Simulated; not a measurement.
# How long does CCSD(T) take for Si2H4Cl?

Si2H4Cl has 7 atoms, and is taken here with a charge of +1 and with spin multiplicity 1. A run at the CCSD(T)/def2-TZVPP level (182 basis functions) finished in 30 s, on 2 threads of an Arm Neoverse V2. Every run below took under a minute.

Neighbour distances: Si–Cl 2.15 to 2.30 Å, Cl–H 1.43 Å, Si–H 1.47 Å. Single points, run with an electronic-structure code. Settings: def2-TZVPP (182 functions). Each one ran with 2 threads of an Arm Neoverse V2.

| Method | Energy (hartree) | Correlation energy (hartree) | HOMO–LUMO gap (eV) | Wall time | Notes |
| --- | --- | --- | --- | --- | --- |
| PBE-D4 | −1040.68371 | – | – | 2.3 s |  |
| r²SCAN-D4 | −1041.07160 | – | – | 4.8 s |  |
| B3LYP-D4 | −1041.23251 | – | – | 2.0 s |  |
| PBE0-D4 | −1040.76391 | – | 2.22 | 2.3 s |  |
| ωB97M-V | −1041.08137 | – | – | 8.5 s |  |
| CCSD(T) | −1039.77066 | −0.50809 | – | 30 s | 15 frozen orbitals |

With matching settings and hardware, r²SCAN-D4 took about 2.1 times as long as PBE-D4, ωB97M-V about 3.8 times and CCSD(T) about 13 times.

The CCSD(T) run was launched with `dft run in.yaml --threads 2 --pin off --events-out ev --progress --plain --max-ram 4352MiB`.

Times are wall-clock times, each measured once on a shared host, where other jobs can slow it. The times of the program are those of a development build of December 2026. Unless noted, its times include a search for a lower state from other starts. The results hold for the settings shown, and need not be converged.
